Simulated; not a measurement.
What r²SCAN and PBE0 cost for BSiN2H5

BSiN2H5 has 9 atoms, and is taken here as neutral and with spin multiplicity 3, which need not be its ground state. A run at the PBE0/def2-TZVPD level (199 basis functions) took 14 s, on 2 threads of an AMD EPYC 7B13 (Zen 3).

Neighbour distances include: Si–N 1.75 Å, B–Si 2.23 Å, B–N 1.44 Å, Si–H 1.49 Å. Single point, computed with an electronic-structure code. Settings: def2-TZVPD (199 functions); unrestricted. PBE0 took 14 s on 2 threads of an AMD EPYC 7B13 (Zen 3). Result: energy −426.53119 hartree.

Another geometry was used too. Neighbour distances include: Si–N 1.75 Å, B–Si 2.29 Å, B–N 1.43 Å, Si–H 1.46 Å. Single point, run with an electronic-structure code. Settings: def2-SVP (85 functions); unrestricted; no search from other starts. r²SCAN-D4 took 2.3 s on 2 threads of an AMD EPYC 7B13 (Zen 3). Result: energy −426.45180 hartree.

The PBE0/def2-TZVPD run was launched with:
    dft run input.yaml --threads 2 --pin off --max-ram 4350MiB --events-out events.jsonl --progress --plain --runs-dir runs

Times are wall-clock times, each measured once on a host shared with other jobs, which makes it rough. The times of the program are those of a development build of December 2026. Unless noted, its times include a search for a lower state from other starts. The results hold for the settings shown, and need not be converged.
